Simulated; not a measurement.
# Timings for C2H3Cl3InN: PBE, CCSD(T) and more

C2H3Cl3InN has 10 atoms, and is taken here as neutral and with spin multiplicity 1. A run at the CCSD(T)/def2-SVP level (137 basis functions) needed 23 s, on 4 threads of an Arm Neoverse V2, building on an earlier run.

Neighbour distances: In–Cl 2.35 Å, In–C 2.35 Å, C–N 1.16 to 1.41 Å, C–H 1.10 Å. Single points, computed with an electronic-structure code. Settings: no search from other starts; core potential; started from an earlier run. Hardware for each run: 4 threads of an Arm Neoverse V2.

| Method | Basis | Energy (hartree) | Correlation energy (hartree) | HOMO–LUMO gap (eV) | Dipole (D) | Wall time | Notes |
| --- | --- | --- | --- | --- | --- | --- | --- |
| PBE-D4 | def2-TZVP (272 functions) | −1703.01006 | – | 4.30 | 9.52 | 3.7 s | also forces |
| B97M-V | def2-TZVP (272 functions) | −1703.37335 | – | 5.01 | – | 14 s |  |
| r²SCAN-D4 | def2-TZVP (272 functions) | −1703.63976 | – | 4.86 | – | 7.0 s |  |
| HF | def2-TZVP (272 functions) | −1699.89577 | – | 13.82 | – | 4.3 s |  |
| LC-ωPBE | def2-TZVP (272 functions) | −1703.28995 | – | 11.94 | – | 4.0 s |  |
| PBE0-D4 | def2-TZVP (272 functions) | −1703.12792 | – | 6.76 | – | 6.0 s |  |
| MP2 | def2-TZVP (272 functions) | −1701.22076 | −1.32498 | – | – | 6.0 s | 22 frozen orbitals |
| CCSD(T) | def2-SVP (137 functions) | −1700.24300 | −0.97649 | – | – | 23 s | 22 frozen orbitals |

No ratio to PBE-D4/def2-TZVP is drawn for the higher levels, since the runs differ in settings.

The CCSD(T)/def2-SVP run was launched with `dft run in.yaml --threads 4 --pin off --events-out ev --progress --plain --max-ram 4787MiB`.

Each time is the wall time of a single run on a host shared with other jobs, which makes it rough. The program was a development build of December 2026, and later builds may differ in speed. Results belong to these settings; their convergence is not shown here.
